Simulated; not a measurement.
# What r²SCAN and CCSD(T) cost for C4H8B2Si

C4H8B2Si (SMILES BC1=C[SiH](B)C=C1) has 15 atoms, and is taken here as neutral and with spin multiplicity 1. A run at the CCSD(T)/def2-SVP level (142 basis functions) took 15 s, on 2 threads of an Intel Xeon 6975P-C (Granite Rapids). Every run below took under a minute.

Neighbour distances include: Si–C 1.88 to 1.89 Å, B–Si 2.02 Å, C–C 1.35 to 1.49 Å, B–C 1.55 Å. Single points, computed with an electronic-structure code. Each one ran with 2 threads of an Intel Xeon 6975P-C (Granite Rapids).

| Method | Basis | Energy (hartree) | Correlation energy (hartree) | Wall time | Notes |
| --- | --- | --- | --- | --- | --- |
| MP2 | def2-TZVPP (340 functions) | −495.36758 | −0.93926 | 12 s | 11 frozen orbitals |
| CCSD(T) | def2-SVP (142 functions) | −494.98204 | −0.87942 | 15 s | 11 frozen orbitals |

No ratio is drawn from the two times, since the runs differ in settings.

Another geometry was used too. Neighbour distances include: Si–C 1.89 to 1.90 Å, B–Si 1.95 Å, C–C 1.34 to 1.47 Å, B–C 1.54 Å. Single point, computed with an electronic-structure code. Settings: def2-SVP (142 functions); no search from other starts. r²SCAN-D4 took 1.8 s on 2 threads of an Intel Xeon 6975P-C (Granite Rapids). Result: energy −495.91988 hartree, HOMO–LUMO gap 2.65 eV.

The CCSD(T)/def2-SVP run was launched with `dft run input.yaml --threads 2 --pin off --max-ram 5220MiB --events-out events.jsonl --progress --plain --runs-dir runs`.

Times are wall-clock times, each measured once on a host shared with other jobs, which makes it rough. The times of the program are those of a development build of December 2026. Unless noted, its times include a search for a lower state from other starts. Results belong to these settings; their convergence is not shown here.
